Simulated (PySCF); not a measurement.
# C6H4FOP: results and run times by method

C6H4FOP (SMILES O=Cc1cccpc1F) has 13 atoms, and is taken here as neutral and with spin multiplicity 1. An NMR calculation at the PBE0/pcSseg-1 level (180 basis functions) took 11 s in PySCF, on 1 thread of an AMD EPYC 9R45 (Zen 5).

Neighbour distances include: C–P 1.74 to 1.75 Å, C–F 1.34 Å, C–O 1.21 Å, C–C 1.39 to 1.49 Å. NMR calculations, computed with PySCF 2.14.0 (with in-house routines). Settings: pcSseg-1 (180 functions); density fitting. Hardware for each run: 1 thread of an AMD EPYC 9R45 (Zen 5).

| Method | Mean C shielding (ppm) | Mean H shielding (ppm) | HOMO–LUMO gap (eV) | Wall time | Notes |
| --- | --- | --- | --- | --- | --- |
| KT3 | 33.1 | 22.68 | 3.05 | 20 s |  |
| PBE0 | 19.8 | 22.10 | 5.06 | 11 s | continuum solvent, tetrahydrofuran |

No cost ratio is given, since the runs differ in settings.

Times are wall-clock times, each measured once on a host shared with other jobs, which makes it rough. The results hold for the settings shown, and need not be converged.
